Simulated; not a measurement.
# Cr8S8Br8 at 2 levels of theory: results, times and hardware

The system is a sheet of composition Cr8S8Br8. A run at the r²SCAN level (24 atoms, 5×4×1 k mesh) finished in 4.2 min, on 8 threads of an Intel Xeon Platinum 8259CL (Cascade Lake). Every run below took under five minutes.

Cell: 24 atoms, edges of 7.000, 9.500 and 34.409 Å, angles of 90°. Single points with populations, run with an electronic-structure code. Settings: spin-polarised. Hardware for each run: 8 threads of an Intel Xeon Platinum 8259CL (Cascade Lake).
- PBE (plane waves to 420 eV with PAW; 4×3×1 mesh): 81 s; net moment 24.00 μB
- r²SCAN (plane waves to 500 eV with PAW; 5×4×1 mesh): 4.2 min; gap 1.18 eV, net moment 0.00 μB

No ratio is drawn from the two times, since the runs differ in settings.

The r²SCAN run was launched with `dft run input.yaml --threads 8 --pin off --max-ram 24576MiB --backend cpu --events-out ev --progress --plain --runs-dir out`.

Each time is the wall time of a single run on a host shared with other jobs, which makes it rough. The times of the program are those of a development build of December 2026. With spin, its times can include a search for a lower state. Gaps are read on the k mesh, which can miss the band edges. Some runs may not have reached the lowest state. The results hold for the settings shown, and need not be converged.
